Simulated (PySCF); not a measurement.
# Timings for C5H4Zn: ωB97X and HSE06

C5H4Zn has 10 atoms, and is taken here with a charge of +2 and with spin multiplicity 1. A run at the HSE06/def2-SVPD level (166 basis functions) finished in 19 s in PySCF, on 1 thread of an Arm Neoverse V1. Every run below took under a minute.

Neighbour distances: Zn–C 2.02 Å, C–C 1.23 to 1.49 Å, C–H 1.09 to 1.10 Å. Single points, computed with PySCF 2.14.0 (with in-house routines). Settings: density fitting. Each one ran with 1 thread of an Arm Neoverse V1.

| Method | Basis | Energy (hartree) | HOMO–LUMO gap (eV) | Wall time |
| --- | --- | --- | --- | --- |
| HSE06 | def2-SVPD (166 functions) | −1970.59638 | 2.00 | 19 s |
| ωB97X-D3(BJ) | def2-TZVP (227 functions) | −1971.54729 | 6.80 | 16 s |

No ratio is drawn from the two times, since the runs differ in settings.

Times are wall-clock times, each measured once on a shared host, where other jobs can slow it. The results hold for the settings shown, and need not be converged.
